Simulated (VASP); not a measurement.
# CaMg3O4: results and run times by method

The system is a periodic cell of composition CaMg3O4. A run at the HSE06 level (64 atoms, 1×1×1 k mesh) needed 26 min in VASP, with 1 MPI rank on an Intel Xeon Platinum 8259CL (Cascade Lake).

Cell: 64 atoms, space group P1, edges of 8.749 Å, angles of 90°, 10.46 Å³ per atom. Single points with forces and stress, run with VASP 6.6.1. Settings: no spin polarisation.

| Method | Basis | k mesh | Gap (eV) | Pressure (GPa) | Largest force (eV/Å) | Wall time | Hardware | Notes |
| --- | --- | --- | --- | --- | --- | --- | --- | --- |
| PBEsol | PAW (Ca_sv, Mg, O), 600 eV | 1×1×1 shifted | 6.09 | −0.2 | 0.078 | 5.7 min | 1 MPI rank, Intel Xeon |  |
| HSE06 | PAW (Ca_sv, Mg, O), 520 eV | 1×1×1 | 6.00 | 0.2 | 0.245 | 26 min | 1 MPI rank, Intel Xeon Platinum 8259CL (Cascade Lake) | PRECFOCK = Fast |

No ratio is drawn from the two times, since the runs differ in hardware and settings. The time of HSE06 includes a first step with PBE, which took 5.5 min.

Each step of the HSE06 run was launched with `mpirun -np 1 vasp_gam > vasp.out`.

Each time is the wall time of a single run on a host shared with other jobs, which makes it rough. Gaps are read on the k mesh, which can miss the band edges. The 1×1×1 mesh is coarse, and a denser one would cost more. Results belong to these settings; their convergence is not shown here.
